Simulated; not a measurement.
# C2H8AlClSi at 2 levels of theory: results, times and hardware

C2H8AlClSi has 13 atoms, and is taken here with a charge of −1 and with spin multiplicity 2. A run at the r²SCAN+rVV10/cc-pVTZ level (274 basis functions) took 35 s, on 4 threads of an AMD EPYC 7571. Every run below took under a minute.

Neighbour distances include: C–Cl 1.79 Å, Si–C 1.86 to 1.89 Å, Al–C 1.95 Å, Si–H 1.49 Å. Single point, computed with an electronic-structure code. Settings: pcseg-2 (274 functions); unrestricted. BLYP-D3(BJ)-ATM took 21 s on 4 threads of an AMD EPYC 7571. Result: energy −1073.19808 hartree.

Another geometry was used too. Neighbour distances include: C–Cl 1.65 Å, Si–C 1.64 to 2.27 Å, Al–C 2.05 Å, Si–H 1.33 to 1.38 Å. The geometry need not be a minimum. Single point with forces, computed with an electronic-structure code. Settings: cc-pVTZ (274 functions); unrestricted. r²SCAN+rVV10 took 35 s on 4 threads of an AMD EPYC 7571. Result: energy −1072.87059 hartree.

The r²SCAN+rVV10/cc-pVTZ run was launched with `dft run in.yaml --threads 4 --pin off --events-out ev --progress --plain --max-ram 10444MiB`.

Times are wall-clock times, each measured once on a shared host, where other jobs can slow it. The program was a development build of December 2026, and later builds may differ in speed. Unless noted, its times include a search for a lower state from other starts. The results hold for the settings shown, and need not be converged.
